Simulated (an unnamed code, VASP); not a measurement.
# The cost of calculations on CaHg2S3

The system is a crystal of composition CaHg2S3. A relaxation of cell and atoms at the r²SCAN+rVV10 level (6 atoms, 6×6×4 k mesh) finished in 31 min in VASP, with 1 MPI rank on an AMD EPYC (Zen 5).

Starting cell: 6 atoms, space group P-3m1, edges of 3.944, 3.944 and 9.370 Å, angles of 90°, 90° and 120°, 21.04 Å³ per atom. Relaxation of cell and atoms, computed with VASP 6.6.1. Settings: plane waves to 550 eV with PAW (Ca_sv, Hg, S); a 6×6×4 k mesh; no spin polarisation. r²SCAN+rVV10 took 31 min with 1 MPI rank on an AMD EPYC (Zen 5). Result: relaxed volume 21.63 Å³/atom, gap 0.21 eV.

The time of r²SCAN+rVV10 includes a first relaxation with PBE, which took 4.9 min.

Starting cell: 6 atoms, space group P1, edges of 3.930, 3.980 and 9.341 Å, angles of 90.1°, 89.2° and 119.7°, 21.14 Å³ per atom. Relaxation of cell and atoms, computed with the unnamed code. Further output: fields on a grid. Settings: plane waves to 420 eV with PAW; a 6×6×2 k mesh; no spin polarisation; PBEsol. Result: relaxed volume 23.61 Å³/atom, gap 1.75 eV.

Each step of the r²SCAN+rVV10 run was launched with `mpirun -np 1 vasp_std > vasp.out`.

Each time is the wall time of a single run on a host shared with other jobs, which makes it rough. Gaps are read on the k mesh, which can miss the band edges. The results hold for the settings shown, and need not be converged.
